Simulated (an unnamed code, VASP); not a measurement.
# The cost of calculations on GaAl7O12

The system is a periodic cell of composition GaAl7O12. A run at the HSE06 level (120 atoms, 1×1×1 shifted k mesh) took 47 s in the unnamed code, on one NVIDIA H100 GPU and 4 threads of an AMD EPYC 7R13 (Zen 3).

Cell: 120 atoms, space group P1, edges of 11.869, 8.795 and 11.312 Å, angles of 90°, 104° and 90°, 9.55 Å³ per atom. Single point with forces, populations and analysis of states, computed with the unnamed code. Settings: plane waves to 420 eV with PAW; a 1×1×1 shifted k mesh; no spin polarisation; symmetry off. HSE06 took 47 s on one NVIDIA H100 GPU and 4 threads of an AMD EPYC 7R13 (Zen 3). Result: gap 6.78 eV, largest force 0.181 eV/Å.

The cell is the same as above. Single point with forces and stress, run with VASP 6.6.1. Settings: plane waves to 520 eV with PAW (Al, Ga_d, O); a 1×1×1 shifted k mesh; no spin polarisation; symmetry off. PBEsol result: gap 4.81 eV, pressure 0.2 GPa, largest force 0.044 eV/Å.

The HSE06 run was launched with `dft run in.yaml --threads 4 --pin off --max-ram 42750MiB --runs-dir r --events-out ev --progress --plain --backend cuda --devices 0, --max-vram 37GiB`.

Each time is the wall time of a single run on a shared host, where other jobs can slow it. Other jobs may have used the GPU too. The times of the unnamed code are those of a development build of December 2026. Gaps are read on the k mesh, which can miss the band edges. The 1×1×1 mesh is coarse, and a denser one would cost more. Results belong to these settings; their convergence is not shown here.
